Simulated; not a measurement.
# C9H14O3Ti at 3 levels of theory: results, times and hardware

C9H14O3Ti has 27 atoms, and is taken here with a charge of −1 and with spin multiplicity 2. A run at the B3LYP-D4/def2-SVP level (269 basis functions) finished in 30 s, on 4 threads of an Arm Neoverse V1, building on an earlier run. Every run below took under a minute.

Neighbour distances include: Ti–O 1.78 to 1.79 Å, Ti–C 2.09 Å, C–O 1.39 Å, C–C 1.40 to 1.41 Å. Single points, run with an electronic-structure code. Settings: def2-SVP (269 functions); unrestricted; no search from other starts. Each run used 4 threads of an Arm Neoverse V1.

| Method | Energy (hartree) | Wall time | Notes |
| --- | --- | --- | --- |
| PBE-D4 | −1425.23052 | 23 s | started from an earlier run |
| B3LYP-D4 | −1426.18630 | 30 s | started from an earlier run |
| PBE0-D4 | −1425.27569 | 45 s |  |

No ratio to PBE-D4 is drawn for B3LYP-D4 or PBE0-D4, because of different settings or a start from an earlier run. The highest filled level lies above zero in at least one run, where the extra charge is then held only by the finite basis.

The B3LYP-D4 run was launched with `dft run in.yaml --threads 4 --pin off --events-out ev --progress --plain --max-ram 6963MiB`.

Each time is the wall time of a single run on a host shared with other jobs, which makes it rough. The program was a development build of December 2026, and later builds may differ in speed. The results hold for the settings shown, and need not be converged.
